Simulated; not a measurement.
# How long does r²SCAN take for CH3AlClGe?

CH3AlClGe (SMILES [CH3][Al+][Ge][Cl]) has 7 atoms, and is taken here with a charge of +1 and with spin multiplicity 1. A run at the r²SCAN-D4/def2-SVP level (97 basis functions) needed 3.0 s, on 1 thread of an Intel Xeon Platinum 8259CL (Cascade Lake). Every run below took under ten seconds.

Neighbour distances: Ge–Cl 2.08 Å, Al–Ge 2.76 Å, Al–C 1.95 Å, C–H 1.10 Å. Single points, computed with an electronic-structure code. Each one ran with 1 thread of an Intel Xeon Platinum 8259CL (Cascade Lake).

| Method | Basis | Energy (hartree) | HOMO–LUMO gap (eV) | Wall time | Notes |
| --- | --- | --- | --- | --- | --- |
| r²SCAN-D4 | def2-SVP (97 functions) | −2818.70311 | 1.81 | 3.0 s | no search from other starts |
| HF | STO-3G (44 functions) | −2784.38239 | – | 0.50 s |  |

No ratio is drawn from the two times, since the runs differ in settings.

The r²SCAN-D4/def2-SVP run was launched with `dft run input.yaml --threads 1 --pin off --max-ram 2610MiB --events-out events.jsonl --progress --plain --runs-dir runs`.

Each time is the wall time of a single run on a shared host, where other jobs can slow it. The program was a development build of December 2026, and later builds may differ in speed. Unless noted, its times include a search for a lower state from other starts. The results hold for the settings shown, and need not be converged.
